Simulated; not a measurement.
The cost of calculations on Ti2O3

Ti2O3 has 5 atoms, and is taken here as neutral and with spin multiplicity 1. A run at the CCSD(T)/def2-TZVPP level (221 basis functions) needed 3.8 min, on 4 threads of an Intel Xeon Platinum 8259CL (Cascade Lake), building on an earlier run. Every run below took under five minutes.

Neighbour distances: Ti–Ti 2.58 Å, Ti–O 1.62 to 1.95 Å. Single points, computed with an electronic-structure code. Settings: no search from other starts; started from an earlier run. Hardware for each run: 4 threads of an Intel Xeon Platinum 8259CL (Cascade Lake).

Method     Basis                       Energy (hartree)  Correlation energy (hartree)  HOMO–LUMO gap (eV)  Dipole (D)  Wall time  Notes
PBE-D4     def2-TZVP (183 functions)   −1924.24460       –                             0.67                3.60        2.7 s      also forces
r²SCAN-D4  def2-TZVP (183 functions)   −1924.71954       –                             0.92                –           4.2 s
HF         def2-TZVP (183 functions)   −1921.56820       –                             6.64                –           5.5 s
PBE0-D4    def2-TZVP (183 functions)   −1924.21111       –                             2.24                –           4.6 s
PBE-QIDH   def2-TZVP (183 functions)   −1923.91139       –                             –                   –           8.5 s      13 frozen orbitals
MP2        def2-TZVP (183 functions)   −1923.08065       −1.51242                      –                   –           4.9 s      13 frozen orbitals
RPA@PBE    def2-TZVP (183 functions)   −1923.64031       −2.24600                      –                   –           13 s       13 frozen orbitals
CCSD(T)    def2-TZVPP (221 functions)  −1923.24154       −1.66539                      –                   –           3.8 min    13 frozen orbitals

No ratio to PBE-D4/def2-TZVP is drawn for the higher levels, since the runs differ in settings. The T1 diagnostic reaches 0.062, so coupled cluster is less dependable here than usual.

The CCSD(T)/def2-TZVPP run was launched with:
    dft run in.yaml --threads 4 --pin off --events-out ev --progress --plain --max-ram 4787MiB

Times are wall-clock times, each measured once on a shared host, where other jobs can slow it. The times of the program are those of a development build of December 2026. The results hold for the settings shown, and need not be converged.
